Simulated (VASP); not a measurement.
# What PBE and PBE0 cost for Sb3N

The system is a crystal of composition Sb3N. A run at the PBE0 level (8 atoms, 3×3×1 k mesh) needed 12 min in VASP, with 1 MPI rank on an Intel Xeon Platinum 8488C (Sapphire Rapids).

Cell: 8 atoms, space group P6_3/mmc, edges of 5.103, 5.103 and 9.048 Å, angles of 90°, 90° and 120°, 25.51 Å³ per atom. Single points with forces and stress, computed with VASP 6.6.1. Settings: no spin polarisation.
- PBE (plane waves to 600 eV with PAW (N, Sb); 8×8×4 mesh): 17 min with 1 MPI rank on an Intel Xeon; no gap, pressure −8.0 GPa, largest force 0.863 eV/Å
- PBE0 (plane waves to 520 eV with PAW (N, Sb); 3×3×1 mesh; PRECFOCK = Fast): 12 min with 1 MPI rank on an Intel Xeon Platinum 8488C (Sapphire Rapids); no gap, pressure −15.3 GPa, largest force 0.555 eV/Å

No cost ratio is given, since the runs differ in hardware and settings. The forces show that the atoms are well away from equilibrium. The time of PBE0 includes a first step with PBE, which took 45 s.

Each step of the PBE0 run was launched with `mpirun -np 1 vasp_std > vasp.out`.

Times are wall-clock times, each measured once on a host shared with other jobs, which makes it rough. The 3×3×1 mesh is coarse, and a denser one would cost more. The results hold for the settings shown, and need not be converged.
